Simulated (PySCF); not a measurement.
# What BP86 and CAM-B3LYP cost for ErF4

ErF4 has 5 atoms, and is taken here with a charge of −1 and with spin multiplicity 1. A run at the CAM-B3LYP level (89 basis functions) finished in 3.9 s in PySCF, on 2 threads of an Intel Xeon Platinum 8488C (Sapphire Rapids), building on an earlier run.

Neighbour distances: Er–F 2.05 Å. Single points with forces, computed with PySCF 2.14.0. Settings: Er lcecp-1-SVP with ECP57, F def2-SVP (89 functions); density fitting; 11 f electrons in the core, outside the multiplicity; started from an earlier run. Each one ran with 2 threads of an Intel Xeon Platinum 8488C (Sapphire Rapids).
- BP86: 3.4 s; energy −437.77702 hartree, HOMO–LUMO gap 6.55 eV
- CAM-B3LYP: 3.9 s; energy −437.61078 hartree, HOMO–LUMO gap 10.98 eV

No cost ratio is given, because of a start from an earlier run.

The CAM-B3LYP run was launched with `OMP_NUM_THREADS=2 python run.py`.

Times are wall-clock times, each measured once on a shared host, where other jobs can slow it. Results belong to these settings; their convergence is not shown here.
